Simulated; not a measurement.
# BSiSbH4: results and run times by method

BSiSbH4 (SMILES [BH3-][Sb+]#[SiH]) has 7 atoms, and is taken here as neutral and with spin multiplicity 1. A run at the r²SCAN-D4/def2-SVP level (78 basis functions) needed 1.9 s, on 1 thread of an Arm Neoverse V2. Every run below took under ten seconds.

Neighbour distances: Si–Sb 2.33 Å, B–Sb 2.57 Å, Si–H 1.47 Å, B–H 1.17 to 1.18 Å. Single points, run with an electronic-structure code. Hardware for each run: 1 thread of an Arm Neoverse V2.

| Method | Basis | Energy (hartree) | Wall time | Notes |
| --- | --- | --- | --- | --- |
| r²SCAN-D4 | def2-SVP (78 functions) | −556.82570 | 1.9 s | no search from other starts; core potential |
| HF | STO-3G (45 functions) | −6563.51976 | 0.52 s |  |

No cost ratio is given, since the runs differ in settings.

The r²SCAN-D4/def2-SVP run was launched with `dft run input.yaml --threads 1 --pin off --max-ram 2610MiB --events-out events.jsonl --progress --plain --runs-dir runs`.

Times are wall-clock times, each measured once on a host shared with other jobs, which makes it rough. The program was a development build of December 2026, and later builds may differ in speed. Unless noted, its times include a search for a lower state from other starts. Results belong to these settings; their convergence is not shown here.
